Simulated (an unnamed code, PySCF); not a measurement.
# Timings for C4H3ClO: LDA, CCSD(T) and more

C4H3ClO (SMILES Clc1ccco1) has 9 atoms, and is taken here as neutral and with spin multiplicity 1. A run at the CCSD(T)/def2-TZVPP level (239 basis functions) took 2.4 min in the unnamed code, on 4 threads of an Arm Neoverse V2.

Neighbour distances: C–Cl 1.69 Å, C–O 1.34 to 1.36 Å, C–C 1.35 to 1.43 Å, C–H 1.08 Å. Single points, computed with the unnamed code. Each run used 4 threads of an Arm Neoverse V2.

| Method | Basis | Energy (hartree) | Correlation energy (hartree) | HOMO–LUMO gap (eV) | Dipole (D) | Wall time | Notes |
| --- | --- | --- | --- | --- | --- | --- | --- |
| LDA | def2-TZVPP (239 functions) | −686.30464 | – | 4.59 | – | 1.2 s |  |
| revPBE-D4 | def2-TZVPP (239 functions) | −689.60575 | – | 4.64 | – | 2.0 s |  |
| B97M-V | def2-TZVPP (239 functions) | −689.58965 | – | 5.01 | – | 8.5 s |  |
| r²SCAN-D4 | def2-TZVPP (239 functions) | −689.57099 | – | 4.95 | 1.51 | 4.9 s | also forces |
| HSE06-D4 | def2-TZVPP (239 functions) | −689.29821 | – | 5.83 | – | 3.2 s |  |
| PBE0-D4 | def2-TZVPP (239 functions) | −689.31806 | – | 6.61 | – | 2.9 s |  |
| ωB97X-V | def2-TZVPP (239 functions) | −689.58586 | – | 11.04 | – | 7.0 s |  |
| B2PLYP | def2-TZVPP (239 functions) | −689.41085 | – | – | – | 5.5 s | 10 frozen orbitals |
| MP2 | def2-TZVPD (261 functions) | −688.68223 | −1.04227 | – | – | 14 s | 10 frozen orbitals; also forces |
| RPA@PBE | def2-TZVPP (239 functions) | −689.21360 | −1.63356 | – | – | 5.5 s | 10 frozen orbitals |
| CCSD(T) | def2-TZVPP (239 functions) | −688.76479 | −1.12477 | – | – | 2.4 min | 10 frozen orbitals |

At the same numerical settings on the same kind of machine, B2PLYP/def2-TZVPP took about 4.4 times as long as LDA/def2-TZVPP, RPA@PBE/def2-TZVPP about 4.4 times and CCSD(T)/def2-TZVPP about 120 times. No ratio to LDA/def2-TZVPP is drawn for r²SCAN-D4/def2-TZVPP or MP2/def2-TZVPD, since the runs differ in settings.

Another geometry was used too. Neighbour distances: C–Cl 1.70 Å, C–O 1.34 to 1.35 Å, C–C 1.36 to 1.42 Å, C–H 1.07 Å. NMR calculations, run with PySCF 2.14.0 (with in-house routines). Settings: pcSseg-1 (124 functions); density fitting.

| Method | Mean C shielding (ppm) | Mean H shielding (ppm) | HOMO–LUMO gap (eV) | Notes |
| --- | --- | --- | --- | --- |
| BP86 | 53.0 | 24.98 | 4.67 |  |
| PBE0 | 55.3 | 24.86 | 6.68 | also field gradients |

The CCSD(T)/def2-TZVPP run was launched with `dft run in.yaml --threads 4 --pin off --events-out ev --progress --plain --max-ram 10444MiB`.

Times are wall-clock times, each measured once on a shared host, where other jobs can slow it. The times of the unnamed code are those of a development build of December 2026. Unless noted, its times include a search for a lower state from other starts. The results hold for the settings shown, and need not be converged.
